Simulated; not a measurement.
# SnO2: results and run times by method

The system is a periodic cell of composition SnO2. A run at the HSE06 level (72 atoms, 1×1×1 shifted k mesh) finished in 8.7 min, on 7 threads of an Arm Neoverse V2.

Cell: 72 atoms, space group P1, edges of 9.538, 9.538 and 10.051 Å, angles of 90°, 12.70 Å³ per atom. Single points with forces, populations and analysis of states, run with an electronic-structure code. Settings: a 1×1×1 shifted k mesh; no spin polarisation; symmetry off. Hardware for each run: 7 threads of an Arm Neoverse V2.
- PBEsol (plane waves to 420 eV with PAW; also stress): 42 s; gap 1.45 eV, largest force 2.629 eV/Å
- r²SCAN (plane waves to 500 eV with PAW): 66 s; gap 2.03 eV, largest force 2.797 eV/Å
- HSE06 (plane waves to 420 eV with PAW): 8.7 min; gap 3.06 eV, largest force 2.817 eV/Å

No ratio to PBEsol is drawn for r²SCAN or HSE06, since the runs differ in settings. The gap is 1.61 eV wider with HSE06 than with PBEsol. The forces show that the atoms are well away from equilibrium.

Each time is the wall time of a single run on a shared host, where other jobs can slow it. The program was a development build of December 2026, and later builds may differ in speed. Gaps are read on the k mesh, which can miss the band edges. The results hold for the settings shown, and need not be converged.
